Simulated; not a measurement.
# Ag13Cl4 at 3 levels of theory: results, times and hardware

Ag13Cl4 has 17 atoms, and is taken here with a charge of −1 and with spin multiplicity 3, which need not be its ground state. A run at the PBE0-D4/def2-TZVP level (668 basis functions) needed 66 s, on one NVIDIA H100 GPU and 2 threads of an AMD EPYC 7R13 (Zen 3). Every run below took under five minutes.

Neighbour distances: Ag–Ag 2.71 to 3.13 Å, Ag–Cl 2.36 Å. Single points, computed with an electronic-structure code. Settings: unrestricted; no search from other starts; density fitting; core potential. Hardware for each run: one NVIDIA H100 GPU and 2 threads of an AMD EPYC 7R13 (Zen 3).

| Method | Basis | Energy (hartree) | Wall time | Notes |
| --- | --- | --- | --- | --- |
| PBE-D4 | def2-TZVP (668 functions) | −3752.05782 | 29 s | started from an earlier run |
| PBE0-D4 | def2-TZVP (668 functions) | −3751.90342 | 66 s |  |
| ωB97X-V | def2-mTZVPP (537 functions) | −3751.81530 | 55 s |  |

No ratio to PBE-D4/def2-TZVP is drawn for PBE0-D4/def2-TZVP or ωB97X-V/def2-mTZVPP, since the runs differ in settings.

The PBE0-D4/def2-TZVP run was launched with `dft run in.yaml --threads 2 --pin off --events-out ev --progress --plain --max-ram 20480MiB --backend cuda --devices 0, --max-vram 18GiB`.

Each time is the wall time of a single run on a shared host, where other jobs can slow it. Other jobs may have used the GPU too. The program was a development build of December 2026, and later builds may differ in speed. The results hold for the settings shown, and need not be converged.
